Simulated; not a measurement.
# What PBE and PBE0 cost for C4H9F3OZr

C4H9F3OZr has 18 atoms, and is taken here with a charge of −1 and with spin multiplicity 2. A run at the PBE0-D4/def2-SVP level (188 basis functions) finished in 11 s, on 4 threads of an Intel Xeon Platinum 8488C (Sapphire Rapids).

Neighbour distances include: Zr–F 1.92 Å, Zr–O 1.90 Å, C–O 1.43 Å, C–C 1.53 Å. Single points, computed with an electronic-structure code. Settings: def2-SVP (188 functions); unrestricted; no search from other starts; core potential. Each run used 4 threads of an Intel Xeon Platinum 8488C (Sapphire Rapids).
- PBE-D4 (started from an earlier run): 5.5 s; energy −579.00534 hartree
- PBE0-D4: 11 s; energy −578.99286 hartree
- ωB97X-V (started from an earlier run): 29 s; energy −579.33997 hartree

No ratio to PBE-D4 is drawn for PBE0-D4 or ωB97X-V, because of different settings or a start from an earlier run. The highest filled level lies above zero in at least one run, where the extra charge is then held only by the finite basis.

The PBE0-D4 run was launched with `dft run in.yaml --threads 4 --pin off --events-out ev --progress --plain --max-ram 4787MiB`.

Times are wall-clock times, each measured once on a host shared with other jobs, which makes it rough. The program was a development build of December 2026, and later builds may differ in speed. Results belong to these settings; their convergence is not shown here.
